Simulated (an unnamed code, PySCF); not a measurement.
# C11H10 at 13 levels of theory: results, times and hardware

C11H10 (SMILES Cc1ccc2ccccc2c1) has 21 atoms, and is taken here as neutral and with spin multiplicity 1. A run at the CCSD(T)/def2-TZVPP level (481 basis functions) needed 47 s in the unnamed code, on one NVIDIA H100 GPU and 5 threads of an AMD EPYC 7R13 (Zen 3).

Neighbour distances: C–C 1.36 to 1.50 Å, C–H 1.08 to 1.09 Å. Single points, run with the unnamed code. Hardware for each run: one NVIDIA H100 GPU and 5 threads of an AMD EPYC 7R13 (Zen 3).

| Method | Basis | Energy (hartree) | Correlation energy (hartree) | HOMO–LUMO gap (eV) | Dipole (D) | Wall time | Notes |
| --- | --- | --- | --- | --- | --- | --- | --- |
| BLYP-D4 | def2-TZVPP (481 functions) | −425.22096 | – | 3.46 | – | 14 s |  |
| revPBE-D4 | def2-TZVPP (481 functions) | −425.31666 | – | 3.49 | – | 6.5 s |  |
| B97M-V | def2-TZVPP (481 functions) | −425.39544 | – | 3.78 | – | 13 s |  |
| r²SCAN-D4 | def2-TZVPP (481 functions) | −425.11831 | – | 3.73 | 0.54 | 13 s | also forces |
| HSE06-D4 | def2-TZVPP (481 functions) | −424.84186 | – | 4.41 | – | 10 s |  |
| PBE0-D4 | def2-TZVPP (481 functions) | −424.86755 | – | 5.16 | – | 11 s |  |
| r²SCAN0-D4 | def2-TZVPP (481 functions) | −425.07448 | – | 5.31 | – | 9.5 s |  |
| B2PLYP | def2-TZVPP (481 functions) | −424.97989 | – | – | – | 8.5 s | 11 frozen orbitals |
| MP2 | def2-QZVPP (927 functions) | −424.40530 | −1.84890 | – | – | 22 s | 11 frozen orbitals |
| RPA@PBE | def2-TZVPP (481 functions) | −425.19891 | −2.75213 | – | – | 11 s | 11 frozen orbitals |
| CCSD(T) | def2-TZVPP (481 functions) | −424.40999 | −1.87090 | – | – | 47 s | 11 frozen orbitals |

No ratio to BLYP-D4/def2-TZVPP is drawn for the higher levels, because of different settings or a GPU on a shared host. A busy host probably lengthened several of these runs.

Another geometry was used too. Neighbour distances: C–C 1.37 to 1.50 Å, C–H 1.09 to 1.10 Å. NMR calculations, computed with PySCF 2.14.0 (with in-house routines). Settings: density fitting.

| Method | Basis | Mean C shielding (ppm) | Mean H shielding (ppm) | HOMO–LUMO gap (eV) | Hardware | Notes |
| --- | --- | --- | --- | --- | --- | --- |
| KT2 | pcSseg-2 (536 functions) | 63.7 | 25.13 | 3.45 | 2 threads, Intel Xeon Platinum 8259CL (Cascade Lake) |  |
| PBE0 | pcSseg-1 (237 functions) | 60.2 | 24.93 | 5.14 | 1 thread, Arm Neoverse V2 | continuum solvent, chloroform |

The CCSD(T)/def2-TZVPP run was launched with `dft run in.yaml --threads 5 --pin off --events-out ev --progress --plain --max-ram 66560MiB --backend cuda --devices 0, --max-vram 37GiB`.

Each time is the wall time of a single run on a host shared with other jobs, which makes it rough. Other jobs may have used the GPU too. The times of the unnamed code are those of a development build of December 2026. Unless noted, its times include a search for a lower state from other starts. Results belong to these settings; their convergence is not shown here.
